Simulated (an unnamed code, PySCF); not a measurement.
# How long does CCSD(T) take for C4H8BN?

C4H8BN (SMILES BC(C)CC#N) has 14 atoms, and is taken here as neutral and with spin multiplicity 1. A run at the CCSD(T)/def2-SVP level (124 basis functions) took 33 s in the unnamed code, on 2 threads of an Intel Xeon at 2.5 GHz (Skylake/Cascade Lake).

Neighbour distances include: C–N 1.16 Å, C–C 1.47 to 1.55 Å, B–C 1.56 Å, C–H 1.10 to 1.12 Å. Single points, run with the unnamed code. Each run used 2 threads of an Intel Xeon at 2.5 GHz (Skylake/Cascade Lake).

| Method | Basis | Energy (hartree) | Correlation energy (hartree) | Wall time | Notes |
| --- | --- | --- | --- | --- | --- |
| MP2 | def2-TZVPP (298 functions) | −236.27878 | −0.95636 | 25 s | 6 frozen orbitals |
| CCSD(T) | def2-SVP (124 functions) | −235.93592 | −0.87523 | 33 s | 6 frozen orbitals |

No cost ratio is given, since the runs differ in settings.

Another geometry was used too. Neighbour distances include: C–N 1.14 Å, C–C 1.44 to 1.55 Å, B–C 1.58 Å, C–H 1.09 to 1.10 Å. NMR calculation with field gradients, run with PySCF 2.14.0 (with in-house routines). Settings: pcSseg-1 (142 functions); density fitting; PBE0. Result: mean C shielding 134.7 ppm, mean H shielding 28.28 ppm, HOMO–LUMO gap 7.33 eV.

Another geometry was used too. Neighbour distances include: C–N 1.14 Å, C–C 1.44 to 1.54 Å, B–C 1.57 Å, C–H 1.09 to 1.10 Å. Single point, run with the unnamed code. Settings: def2-SVP (124 functions); no search from other starts. r²SCAN-D4 took 6.4 s on 2 threads of an Intel Xeon at 2.5 GHz (Skylake/Cascade Lake). Result: energy −236.46801 hartree, HOMO–LUMO gap 5.50 eV.

The CCSD(T)/def2-SVP run was launched with `dft run input.yaml --threads 2 --pin off --max-ram 5220MiB --events-out events.jsonl --progress --plain --runs-dir runs`.

Times are wall-clock times, each measured once on a host shared with other jobs, which makes it rough. The times of the unnamed code are those of a development build of December 2026. Unless noted, its times include a search for a lower state from other starts. Results belong to these settings; their convergence is not shown here.
